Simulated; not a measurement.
# C3H6CuF3S: results and run times by method

C3H6CuF3S has 14 atoms, and is taken here as neutral and with spin multiplicity 1. A run at the CCSD(T)/def2-SVP level (163 basis functions) needed 92 s, on 4 threads of an Arm Neoverse V2, building on an earlier run. Every run below took under five minutes.

Neighbour distances include: Cu–S 2.23 Å, Cu–C 1.94 Å, C–S 1.83 Å, C–F 1.38 Å. Single points, run with an electronic-structure code. Settings: no search from other starts. Hardware for each run: 4 threads of an Arm Neoverse V2.

| Method | Basis | Energy (hartree) | Correlation energy (hartree) | HOMO–LUMO gap (eV) | Dipole (D) | Wall time | Notes |
| --- | --- | --- | --- | --- | --- | --- | --- |
| BLYP-D4 | def2-TZVP (304 functions) | −2456.44224 | – | 3.60 | – | 4.9 s | started from an earlier run |
| PBE-D4 | def2-TZVP (304 functions) | −2455.56501 | – | 3.55 | – | 4.9 s | started from an earlier run |
| B97M-V | def2-TZVP (304 functions) | −2455.84632 | – | 3.86 | – | 22 s | started from an earlier run |
| r²SCAN-D4 | def2-TZVP (304 functions) | −2456.17266 | – | 3.89 | 8.79 | 12 s | started from an earlier run; also forces |
| HF | 6-31G (106 functions) | −2451.38388 | – | 11.59 | – | 1.0 s |  |
| B3LYP-D4 | 6-31G (106 functions) | −2455.80855 | – | 4.97 | – | 2.5 s |  |
| BHLYP-D4 | def2-TZVP (304 functions) | −2456.14765 | – | 7.94 | – | 11 s | started from an earlier run |
| PBE0-D4 | def2-TZVP (304 functions) | −2455.59380 | – | 5.71 | – | 11 s | started from an earlier run |
| MP2 | def2-TZVP (304 functions) | −2453.94560 | −1.88415 | – | – | 11 s | 20 frozen orbitals; started from an earlier run |
| RPA@PBE | def2-TZVP (304 functions) | −2454.71069 | −2.78992 | – | – | 16 s | 20 frozen orbitals; started from an earlier run |
| CCSD(T) | def2-SVP (163 functions) | −2452.68195 | −1.49776 | – | – | 92 s | 20 frozen orbitals; started from an earlier run |

At the same numerical settings on the same kind of machine, B3LYP-D4/6-31G took about 2.5 times as long as HF/6-31G. No ratio to HF/6-31G is drawn for the other higher levels, since the runs differ in settings.

The CCSD(T)/def2-SVP run was launched with `dft run in.yaml --threads 4 --pin off --events-out ev --progress --plain --max-ram 4787MiB`.

Times are wall-clock times, each measured once on a host shared with other jobs, which makes it rough. The program was a development build of December 2026, and later builds may differ in speed. The results hold for the settings shown, and need not be converged.
